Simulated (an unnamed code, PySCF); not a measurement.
# Timings for C3H2ClN: KT3, MP2 and more

C3H2ClN (SMILES C=C(Cl)C#N) has 7 atoms, and is taken here as neutral and with spin multiplicity 1.

Neighbour distances: C–Cl 1.72 Å, C–N 1.15 Å, C–C 1.33 to 1.42 Å, C–H 1.08 Å. NMR calculations, computed with PySCF 2.14.0 (with in-house routines). Settings: pcSseg-2 (215 functions); density fitting. Hardware for each run: 1 thread of an Arm Neoverse N1.

| Method | Mean C shielding (ppm) | Mean H shielding (ppm) | HOMO–LUMO gap (eV) | Wall time | Notes |
| --- | --- | --- | --- | --- | --- |
| KT3 | 62.8 | 25.59 | 4.30 | 33 s |  |
| B97-2 | 56.5 | 25.39 | 6.00 | 23 s |  |
| PBE0 | 54.5 | 25.22 | 6.29 | 26 s | also field gradients |
| ωB97X-D | 53.5 | 25.30 | 9.88 | 30 s |  |

With matching settings and hardware, ωB97X-D took about 0.90 times as long as KT3. A ratio under one can come from fewer iterations or a quieter host. No ratio to KT3 is drawn for PBE0, since the runs differ in settings.

Another geometry was used too. Neighbour distances: C–Cl 1.73 Å, C–N 1.16 Å, C–C 1.34 to 1.43 Å, C–H 1.09 Å. Single points, run with the unnamed code. Each one ran with 2 threads of an Intel Xeon Platinum 8488C (Sapphire Rapids).

| Method | Basis | Energy (hartree) | Correlation energy (hartree) | Notes |
| --- | --- | --- | --- | --- |
| MP2 | def2-TZVPP (194 functions) | −629.58990 | −0.84027 | 9 frozen orbitals |
| CCSD(T) | def2-SVP (84 functions) | −629.12790 | −0.73248 | 9 frozen orbitals |

Another geometry was used too. Neighbour distances: C–Cl 1.74 Å, C–N 1.15 Å, C–C 1.33 to 1.42 Å, C–H 1.08 Å. Single point, computed with the unnamed code. Settings: def2-SVP (84 functions); no search from other starts. r²SCAN-D4 result: energy −630.01883 hartree, HOMO–LUMO gap 4.63 eV.

The MP2/def2-TZVPP run was launched with `dft run input.yaml --threads 2 --pin off --max-ram 5220MiB --events-out events.jsonl --progress --plain --runs-dir runs`.

Each time is the wall time of a single run on a shared host, where other jobs can slow it. Results belong to these settings; their convergence is not shown here.
